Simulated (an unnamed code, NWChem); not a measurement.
C8H18: results and run times by method

C8H18 (SMILES CCCCCCCC) has 26 atoms, and is taken here as neutral and with spin multiplicity 1. A run at the CCSD(T)/def2-TZVPP level (500 basis functions) needed 32 s in the unnamed code, on one NVIDIA H100 GPU and 4 threads of an AMD EPYC 7R13 (Zen 3).

Neighbour distances: C–C 1.52 to 1.53 Å, C–H 1.09 to 1.10 Å. Single points, run with the unnamed code. Each one ran with one NVIDIA H100 GPU and 4 threads of an AMD EPYC 7R13 (Zen 3).

Method     Basis                       Energy (hartree)  Correlation energy (hartree)  HOMO–LUMO gap (eV)  Dipole (D)  Wall time  Notes
PBE-D4     def2-TZVPP (500 functions)  −315.37012        –                             7.60                0.12        3.6 s      also forces
r²SCAN-D4  def2-TZVPP (500 functions)  −315.61438        –                             8.59                0.11        4.2 s      also forces
PBE0-D4    def2-TZVPP (500 functions)  −315.43565        –                             9.74                –           2.9 s
ωB97M-V    def2-TZVPP (500 functions)  −315.62037        –                             13.44               0.11        5.0 s      also forces
ωB97X-V    def2-TZVPP (500 functions)  −315.73222        –                             13.98               –           5.5 s
B2PLYP     def2-TZVPP (500 functions)  −315.49980        –                             –                   –           5.0 s      8 frozen orbitals
MP2        def2-QZVPP (996 functions)  −315.06333        −1.50311                      –                   –           6.0 s      8 frozen orbitals
CCSD(T)    def2-TZVPP (500 functions)  −315.11226        −1.56695                      –                   –           32 s       8 frozen orbitals

No ratio to PBE-D4/def2-TZVPP is drawn for the higher levels, because of different settings or a GPU on a shared host.

Another geometry was used too. Neighbour distances: C–C 1.52 Å, C–H 1.09 to 1.10 Å. Single points, run with NWChem 7.3.0.

Method  Basis                     Energy (hartree)  Correlation energy (hartree)  HOMO–LUMO gap (eV)  Notes
BP86    LANL2DZ (108 functions)   −315.63830        –                             –                   also forces
TPSS    pcseg-1 (202 functions)   −315.69304        –                             8.42                also forces
HF      def2-SVP (202 functions)  −313.21212        –                             16.71               also forces
PBE0    def2-SVP (202 functions)  −315.08493        –                             10.40               also forces
CCSD    3-21G (108 functions)     −312.53776        −0.83518                      –                   8 frozen orbitals

No ratio to BP86/LANL2DZ is drawn for TPSS/pcseg-1, PBE0/def2-SVP or CCSD/3-21G, since the runs differ in hardware and settings.

The CCSD(T)/def2-TZVPP run was launched with:
    dft run in.yaml --threads 4 --pin off --events-out ev --progress --plain --max-ram 41984MiB --backend cuda --devices 0, --max-vram 37GiB

Each time is the wall time of a single run on a shared host, where other jobs can slow it. Other jobs may have used the GPU too. The times of the unnamed code are those of a development build of December 2026. Unless noted, its times include a search for a lower state from other starts. The results hold for the settings shown, and need not be converged.
